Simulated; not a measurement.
# CH3AlBFSe at 11 levels of theory: results, times and hardware

CH3AlBFSe has 8 atoms, and is taken here as neutral and with spin multiplicity 1. A run at the CCSD(T)/def2-TZVPP level (225 basis functions) finished in 2.1 min, on 4 threads of an Intel Xeon Platinum 8488C (Sapphire Rapids).

Neighbour distances include: Al–Se 2.32 Å, B–Se 2.00 Å, Al–C 1.95 Å, Al–B 2.42 Å. Single points, run with an electronic-structure code. Each run used 4 threads of an Intel Xeon Platinum 8488C (Sapphire Rapids).

| Method | Basis | Energy (hartree) | Correlation energy (hartree) | HOMO–LUMO gap (eV) | Dipole (D) | Wall time | Notes |
| --- | --- | --- | --- | --- | --- | --- | --- |
| LDA | def2-TZVPP (225 functions) | −2803.03480 | – | 4.21 | – | 1.6 s |  |
| revPBE-D4 | def2-TZVPP (225 functions) | −2808.49740 | – | 4.35 | – | 2.7 s |  |
| B97M-V | def2-TZVPP (225 functions) | −2808.27093 | – | 4.74 | – | 8.0 s |  |
| r²SCAN-D4 | def2-TZVPP (225 functions) | −2808.67012 | – | 4.85 | 2.41 | 5.0 s | also forces |
| BHLYP-D4 | def2-TZVPP (225 functions) | −2808.71059 | – | 7.73 | – | 4.1 s |  |
| HSE06-D4 | def2-TZVPP (225 functions) | −2808.20487 | – | 5.33 | – | 4.2 s |  |
| PBE0-D4 | def2-TZVPP (225 functions) | −2808.21613 | – | 6.09 | – | 3.8 s |  |
| PBE-QIDH | def2-TZVPP (225 functions) | −2807.78352 | – | – | – | 7.5 s | 17 frozen orbitals |
| MP2 | def2-QZVPP (420 functions) | −2806.96191 | −1.20359 | – | – | 29 s | 17 frozen orbitals |
| RPA@PBE | def2-TZVPP (225 functions) | −2806.97809 | −1.34507 | – | – | 7.5 s | 17 frozen orbitals |
| CCSD(T) | def2-TZVPP (225 functions) | −2806.60836 | −0.91096 | – | – | 2.1 min | 17 frozen orbitals |

With matching settings and hardware, PBE-QIDH/def2-TZVPP took about 4.7 times as long as LDA/def2-TZVPP, RPA@PBE/def2-TZVPP about 4.7 times and CCSD(T)/def2-TZVPP about 77 times. No ratio to LDA/def2-TZVPP is drawn for r²SCAN-D4/def2-TZVPP or MP2/def2-QZVPP, since the runs differ in settings.

Times are wall-clock times, each measured once on a host shared with other jobs, which makes it rough. The times of the program are those of a development build of December 2026. Unless noted, its times include a search for a lower state from other starts. Results belong to these settings; their convergence is not shown here.
